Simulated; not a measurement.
C3H2AlO at 2 levels of theory: results, times and hardware

C3H2AlO has 7 atoms, and is taken here with a charge of −1 and with spin multiplicity 1. A run at the r²SCAN-D4/def2-SVPD level (123 basis functions) took 1.9 s, on 2 threads of an Arm Neoverse V2. Every run below took under ten seconds.

Neighbour distances: Al–O 1.59 Å, Al–C 2.00 to 2.03 Å, C–C 1.31 to 1.47 Å, C–H 1.08 to 1.12 Å. Single points, computed with an electronic-structure code. Hardware for each run: 2 threads of an Arm Neoverse V2.

Method     Basis                      Energy (hartree)  Wall time  Notes
r²SCAN-D4  def2-SVPD (123 functions)  −432.75454        1.9 s      no search from other starts
HF         STO-3G (31 functions)      −425.83238        0.10 s

No cost ratio is given, since the runs differ in settings.

The r²SCAN-D4/def2-SVPD run was launched with:
    dft run input.yaml --threads 2 --pin off --max-ram 4350MiB --events-out events.jsonl --progress --plain --runs-dir runs

Times are wall-clock times, each measured once on a shared host, where other jobs can slow it. The program was a development build of December 2026, and later builds may differ in speed. Unless noted, its times include a search for a lower state from other starts. Results belong to these settings; their convergence is not shown here.
